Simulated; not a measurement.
# CH3NSSi at 2 levels of theory: results, times and hardware

CH3NSSi has 7 atoms, and is taken here as neutral and with spin multiplicity 1. A geometry optimisation at the PBE0-D4/def2-TZVP level (154 basis functions) took 2.0 min, on 2 threads of an Arm Neoverse V1. Every run below took under five minutes.

Neighbour distances at the start include: C–S 1.73 Å, Si–N 1.63 Å, Si–C 1.80 Å, S–H 1.37 Å. Geometry optimisation, computed with an electronic-structure code. Settings: def2-TZVP (154 functions). PBE0-D4 took 2.0 min on 2 threads of an Arm Neoverse V1. Result: energy −781.94302 hartree, dipole 2.38 D.

Neighbour distances at the start include: C–S 1.59 Å, Si–N 1.71 Å, Si–C 1.74 Å, S–H 1.38 Å. Geometry optimisation, computed with an electronic-structure code. Settings: def2-SVP (79 functions). PBE-D4 took 21 s on 2 threads of an Arm Neoverse V1. Result: energy −781.53562 hartree, dipole 2.78 D.

The PBE0-D4/def2-TZVP run was launched with `dft run in.yaml --threads 2 --pin off --events-out ev --progress --plain --max-ram 4352MiB`.

Times are wall-clock times, each measured once on a host shared with other jobs, which makes it rough. The program was a development build of December 2026, and later builds may differ in speed. Unless noted, its times include a search for a lower state from other starts. Results belong to these settings; their convergence is not shown here.
